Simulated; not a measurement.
# RbAlF4 at 3 levels of theory: results, times and hardware

The system is a crystal of composition RbAlF4. A run at the PBE0 level (12 atoms, 4×4×4 k mesh) needed 99 s, on 4 threads of an Intel Xeon Platinum 8259CL (Cascade Lake).

Starting cell: 12 atoms, space group P4/mbm, edges of 5.125, 5.125 and 6.283 Å, angles of 90°, 13.75 Å³ per atom. Relaxations of the atoms, computed with an electronic-structure code. Further output: populations and field gradients. Settings: a 5×5×5 k mesh; no spin polarisation. Each one ran with 1 thread of an Arm Neoverse N1.

| Method | Basis | Gap (eV) | Wall time | Notes |
| --- | --- | --- | --- | --- |
| PBE | PAW, 420 eV | 7.25 | 1.7 min |  |
| r²SCAN | PAW, 500 eV | 8.17 | 3.8 min | also fields on a grid |

No ratio is drawn from the two times, since the runs differ in settings.

Another cell: 12 atoms, space group P4/mbm, edges of 5.112, 5.112 and 6.289 Å, angles of 90°, 13.70 Å³ per atom. Single point with forces, stress, DOS, Bader charges, populations and fields on a grid, computed with an electronic-structure code. Settings: plane waves to 420 eV with PAW (an earlier set); a 4×4×4 k mesh; no spin polarisation. PBE0 took 99 s on 4 threads of an Intel Xeon Platinum 8259CL (Cascade Lake). Result: gap 10.29 eV, pressure 0.9 GPa, largest force 0.095 eV/Å.

The PBE0 run was launched with `dft run input.yaml --threads 4 --pin off --max-ram 10240MiB --backend cpu --events-out ev --progress --plain --runs-dir out`.

Each time is the wall time of a single run on a shared host, where other jobs can slow it. The times of the program are those of a development build of December 2026. Gaps are read on the k mesh, which can miss the band edges. The results hold for the settings shown, and need not be converged.
